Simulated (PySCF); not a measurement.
# C4H7NO2S: results and run times by method

C4H7NO2S (SMILES C=NC(=C)S(C)(=O)=O) has 15 atoms, and is taken here as neutral and with spin multiplicity 1. A TDDFT calculation at the PBE0/def2-SVPD level (229 basis functions) finished in 39 s in PySCF, on 1 thread of an Arm Neoverse V1. Every run below took under a minute.

Neighbour distances include: S–O 1.44 Å, C–S 1.82 to 1.83 Å, C–N 1.26 to 1.35 Å, C–C 1.32 Å. TDDFT calculations with polarisability, computed with PySCF 2.14.0 (with in-house routines). Settings: density fitting. Each run used 1 thread of an Arm Neoverse V1.

| Method | Basis | Lowest singlet excitation (eV) | HOMO–LUMO gap (eV) | Wall time | Notes |
| --- | --- | --- | --- | --- | --- |
| PBE0 | def2-SVPD (229 functions) | 3.98 | 5.52 | 39 s | 6 singlets and 2 triplets |
| X3LYP | def2-SVP (151 functions) | 4.03 | 5.30 | 14 s | 1 singlet; Tamm–Dancoff |

No cost ratio is given, since the runs differ in settings.

Times are wall-clock times, each measured once on a host shared with other jobs, which makes it rough. Results belong to these settings; their convergence is not shown here.
